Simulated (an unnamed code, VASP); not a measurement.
# AlB3P4: results and run times by method

The system is a crystal of composition AlB3P4. A run at the HSE06 level (8 atoms, 4×4×2 k mesh) finished in 3.2 min in the unnamed code, on 4 threads of an Intel Xeon at 2.5 GHz (Skylake/Cascade Lake).

Cell: 8 atoms, space group P-4m2, edges of 3.338, 3.338 and 9.801 Å, angles of 90°, 13.65 Å³ per atom. Single points with forces, stress and bands on a path, run with the unnamed code. Settings: no spin polarisation. Hardware for each run: 4 threads of an Intel Xeon at 2.5 GHz (Skylake/Cascade Lake).
- PBE (plane waves to 420 eV with PAW; 8×8×4 mesh; also fields on a grid): 15 s; gap 0.53 eV, pressure 1.2 GPa, largest force 0.149 eV/Å
- r²SCAN (plane waves to 500 eV with PAW; 8×8×4 mesh): 20 s; gap 0.71 eV, pressure 0.0 GPa, largest force 0.001 eV/Å
- HSE06 (plane waves to 420 eV with PAW; 4×4×2 mesh): 3.2 min; gap 1.29 eV, pressure −0.7 GPa, largest force 0.117 eV/Å
- PBE0 (plane waves to 420 eV with PAW; 4×4×2 mesh; also fields on a grid): 2.5 min; gap 2.00 eV, pressure −0.8 GPa, largest force 0.107 eV/Å

No ratio to PBE is drawn for r²SCAN, HSE06 or PBE0, since the runs differ in settings.

Starting cell: 8 atoms, space group P-4m2, edges of 3.345, 3.345 and 9.836 Å, angles of 90°, 13.76 Å³ per atom. Relaxation of cell and atoms, run with VASP 6.6.1. Settings: plane waves to 550 eV with PAW (Al, B, P); an 8×8×2 k mesh; no spin polarisation. r²SCAN result: relaxed volume 13.61 Å³/atom, gap 0.74 eV.

r²SCAN includes a first relaxation with PBE.

The HSE06 run was launched with `dft run input.yaml --threads 4 --pin off --max-ram 6451MiB --backend cpu --events-out ev --progress --plain --runs-dir out`.

Each time is the wall time of a single run on a shared host, where other jobs can slow it. The unnamed code was a development build of December 2026, and later builds may differ in speed. Gaps are read on the k mesh, which can miss the band edges. The results hold for the settings shown, and need not be converged.
